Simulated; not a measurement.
# C33H23F3O: results and run times by method

C33H23F3O (SMILES COc1ccc(-c2ccc(-c3ccc(-c4ccc(-c5ccc(C(F)=C(F)F)cc5)cc4)cc3)cc2)cc1) has 60 atoms, and is taken here as neutral and with spin multiplicity 3, which need not be its ground state. A run at the PBE0-D4/def2-SVP level (633 basis functions) finished in 18 s, on one NVIDIA H100 GPU and 2 threads of an AMD EPYC 7R13 (Zen 3).

Neighbour distances: C–F 1.31 to 1.35 Å, C–O 1.35 to 1.41 Å, C–C 1.35 to 1.48 Å, C–H 1.09 to 1.10 Å. Single points, run with an electronic-structure code. Settings: def2-SVP (633 functions); unrestricted; no search from other starts; density fitting. Each run used one NVIDIA H100 GPU and 2 threads of an AMD EPYC 7R13 (Zen 3).

| Method | Energy (hartree) | Wall time | Notes |
| --- | --- | --- | --- |
| PBE-D4 | −1642.94095 | 17 s | started from an earlier run |
| PBE0-D4 | −1643.02908 | 18 s |  |

No cost ratio is given, since the runs differ in settings. A busy host probably lengthened the runs of PBE-D4 and PBE0-D4.

The PBE0-D4 run was launched with `dft run in.yaml --threads 2 --pin off --events-out ev --progress --plain --max-ram 32768MiB --backend cuda --devices 0, --max-vram 18GiB`.

Times are wall-clock times, each measured once on a shared host, where other jobs can slow it. Other jobs may have used the GPU too. The program was a development build of December 2026, and later builds may differ in speed. The results hold for the settings shown, and need not be converged.
